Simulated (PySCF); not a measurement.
# C7H10 at 2 levels of theory: results, times and hardware

C7H10 (SMILES CCC1=CC=CC1) has 17 atoms, and is taken here as neutral and with spin multiplicity 1. An NMR calculation at the PBE0/pcSseg-1 level (169 basis functions) took 19 s in PySCF, on 1 thread of an Arm Neoverse V2. Every run below took under a minute.

Neighbour distances: C–C 1.34 to 1.53 Å, C–H 1.07 to 1.09 Å. NMR calculations, run with PySCF 2.14.0 (with in-house routines). Settings: density fitting. Hardware for each run: 1 thread of an Arm Neoverse V2.

| Method | Basis | Mean C shielding (ppm) | Mean H shielding (ppm) | HOMO–LUMO gap (eV) | Wall time | Notes |
| --- | --- | --- | --- | --- | --- | --- |
| PBE0 | pcSseg-1 (169 functions) | 91.5 | 28.30 | 5.68 | 19 s | also field gradients |
| ωB97X-D | IGLO-II (214 functions) | 93.9 | 28.85 | 9.25 | 35 s | also fields on a grid |

No cost ratio is given, since the runs differ in settings.

Times are wall-clock times, each measured once on a host shared with other jobs, which makes it rough. Results belong to these settings; their convergence is not shown here.
